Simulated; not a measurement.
The cost of calculations on C2H10HfN2

C2H10HfN2 (SMILES [CH3][Hf]([CH3])([NH2])[NH2]) has 15 atoms, and is taken here as neutral and with spin multiplicity 1. A run at the CCSD(T)/def2-SVP level (138 basis functions) finished in 9.5 s, on 4 threads of an Intel Xeon 6975P-C (Granite Rapids).

Neighbour distances: Hf–N 2.03 Å, Hf–C 2.23 Å, N–H 1.01 Å, C–H 1.10 Å. Single points, computed with an electronic-structure code. Settings: core potential. Each run used 4 threads of an Intel Xeon 6975P-C (Granite Rapids).

Method        Basis                       Energy (hartree)  Correlation energy (hartree)  HOMO–LUMO gap (eV)  Dipole (D)  Wall time  Notes
LDA           def2-TZVPP (320 functions)  −238.10799        –                             4.60                –           1.1 s
BLYP-D4       def2-TZVPP (320 functions)  −239.83082        –                             4.70                –           1.9 s
B97M-V        def2-TZVPP (320 functions)  −239.91367        –                             5.33                –           6.5 s
r²SCAN-D4     def2-TZVPP (320 functions)  −239.83388        –                             5.30                1.49        3.6 s      also forces
CAM-B3LYP-D4  def2-TZVPP (320 functions)  −239.78872        –                             9.05                –           3.0 s
HSE06-D4      def2-TZVPP (320 functions)  −239.67003        –                             6.22                –           2.9 s
PBE0-D4       def2-TZVPP (320 functions)  −239.68305        –                             6.99                –           2.8 s
PBE-QIDH      def2-TZVPP (320 functions)  −239.56970        –                             –                   –           5.5 s      4 frozen orbitals
MP2           def2-TZVPP (320 functions)  −239.22880        −1.12824                      –                   –           3.9 s      4 frozen orbitals
RPA@PBE       def2-TZVPP (320 functions)  −239.85029        −1.81494                      –                   –           6.0 s      4 frozen orbitals
CCSD(T)       def2-SVP (138 functions)    −238.80947        −0.95435                      –                   –           9.5 s      4 frozen orbitals

With matching settings and hardware, PBE-QIDH/def2-TZVPP took about 4.8 times as long as LDA/def2-TZVPP, MP2/def2-TZVPP about 3.4 times and RPA@PBE/def2-TZVPP about 5.2 times. No ratio to LDA/def2-TZVPP is drawn for r²SCAN-D4/def2-TZVPP or CCSD(T)/def2-SVP, since the runs differ in settings.

The CCSD(T)/def2-SVP run was launched with:
    dft run in.yaml --threads 4 --pin off --events-out ev --progress --plain --max-ram 11315MiB

Times are wall-clock times, each measured once on a host shared with other jobs, which makes it rough. The times of the program are those of a development build of December 2026. Unless noted, its times include a search for a lower state from other starts. Results belong to these settings; their convergence is not shown here.
